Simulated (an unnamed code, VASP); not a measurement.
# What PBE cost for PdBr2

The system is a crystal of composition PdBr2.

Cell: 3 atoms, space group P-3m1, edges of 3.898, 3.898 and 6.933 Å, angles of 90°, 90° and 120°, 30.40 Å³ per atom. Single points with forces and stress, run with the unnamed code. Settings: a 10×10×6 k mesh. Each run used 2 threads of an Arm Neoverse V2.

| Method | Basis | Gap (eV) | Pressure (GPa) | Largest force (eV/Å) | Net moment (μB) | Wall time | Notes |
| --- | --- | --- | --- | --- | --- | --- | --- |
| PBE | PAW, 420 eV | none | −1.1 | 0.184 | – | 2.8 s | no spin polarisation |
| r²SCAN | PAW, 500 eV | 0.71 | −0.8 | 0.011 | 2.00 | 27 s | spin-polarised; also populations and fields on a grid |

No ratio is drawn from the two times, since the runs differ in settings.

Another cell: 3 atoms, space group P-3m1, edges of 3.623, 3.623 and 6.085 Å, angles of 90°, 90° and 60°, 23.06 Å³ per atom. Single point with forces and stress, computed with VASP 6.6.1. Settings: plane waves to 400 eV with PAW (Br, Pd); a 4×4×2 k mesh; no spin polarisation. HSE06 result: no gap, pressure 4.1 GPa, largest force 0.054 eV/Å.

HSE06 includes a first step with PBE.

Starting cell: 3 atoms, space group P-3m1, edges of 3.902, 3.902 and 5.061 Å, angles of 90°, 90° and 60°, 22.25 Å³ per atom. Relaxation of the atoms, computed with the unnamed code. Further output: DOS, Bader charges, populations and fields on a grid. Settings: plane waves to 500 eV with PAW; a 9×9×6 k mesh; no spin polarisation; started from an earlier run. r²SCAN took 45 s on 2 threads of an Arm Neoverse V1. Result: no gap.

Each step of the HSE06 run was launched with `mpirun -np 1 vasp_std > vasp.out`.

Times are wall-clock times, each measured once on a shared host, where other jobs can slow it. The times of the unnamed code are those of a development build of December 2026. With spin, its times can include a search for a lower state. Gaps are read on the k mesh, which can miss the band edges. The 4×4×2 mesh is coarse. Results belong to these settings; their convergence is not shown here.
